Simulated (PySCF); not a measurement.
# How long does PBE0 take for C7H11N?

C7H11N (SMILES [H]N=CCC1CCC1=C) has 19 atoms, and is taken here as neutral and with spin multiplicity 1. An NMR calculation at the PBE0/pcSseg-1 level (191 basis functions) took 44 s in PySCF, on 1 thread of an Intel Xeon Platinum 8259CL (Cascade Lake).

Neighbour distances: C–N 1.25 Å, C–C 1.32 to 1.54 Å, N–H 1.02 Å, C–H 1.08 to 1.09 Å. NMR calculations, computed with PySCF 2.14.0 (with in-house routines). Settings: pcSseg-1 (191 functions); density fitting.

| Method | Mean C shielding (ppm) | Mean H shielding (ppm) | HOMO–LUMO gap (eV) | Wall time | Hardware |
| --- | --- | --- | --- | --- | --- |
| revPBE | 97.8 | 27.57 | 4.48 | 44 s | 1 thread, Intel Xeon Platinum 8375C (Ice Lake) |
| PBE0 | 101.3 | 27.54 | 6.93 | 44 s | 1 thread, Intel Xeon Platinum 8259CL (Cascade Lake) |

No cost ratio is given, since the runs differ in hardware.

Each time is the wall time of a single run on a shared host, where other jobs can slow it. The results hold for the settings shown, and need not be converged.
